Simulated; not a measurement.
# What r²SCAN and CCSD(T) cost for CH6FN2

CH6FN2 (SMILES NC([NH3+])F) has 10 atoms, and is taken here with a charge of +1 and with spin multiplicity 1. A run at the CCSD(T)/def2-TZVP level (160 basis functions) finished in 48 s, on 2 threads of an Arm Neoverse V1. Every run below took under a minute.

Neighbour distances: C–F 1.36 Å, C–N 1.38 to 1.56 Å, N–H 1.02 to 1.03 Å, C–H 1.10 Å. Single points, run with an electronic-structure code. Each one ran with 2 threads of an Arm Neoverse V1.
- PBE0 (def2-TZVPD, 205 functions; also forces): 5.1 s; energy −250.65173 hartree, HOMO–LUMO gap 8.53 eV
- CCSD(T) (def2-TZVP, 160 functions; 4 frozen orbitals): 48 s; energy −250.45609 hartree, correlation energy −0.88429 hartree

No ratio is drawn from the two times, since the runs differ in settings.

Another geometry was used too. Neighbour distances: C–F 1.36 Å, C–N 1.37 to 1.57 Å, N–H 1.01 to 1.03 Å, C–H 1.10 Å. Single point, computed with an electronic-structure code. Settings: def2-SVP (86 functions); no search from other starts. r²SCAN-D4 took 1.7 s on 2 threads of an Arm Neoverse V1. Result: energy −250.49537 hartree.

The CCSD(T)/def2-TZVP run was launched with `dft run input.yaml --threads 2 --pin off --max-ram 4350MiB --events-out events.jsonl --progress --plain --runs-dir runs`.

Each time is the wall time of a single run on a shared host, where other jobs can slow it. The times of the program are those of a development build of December 2026. Unless noted, its times include a search for a lower state from other starts. Results belong to these settings; their convergence is not shown here.
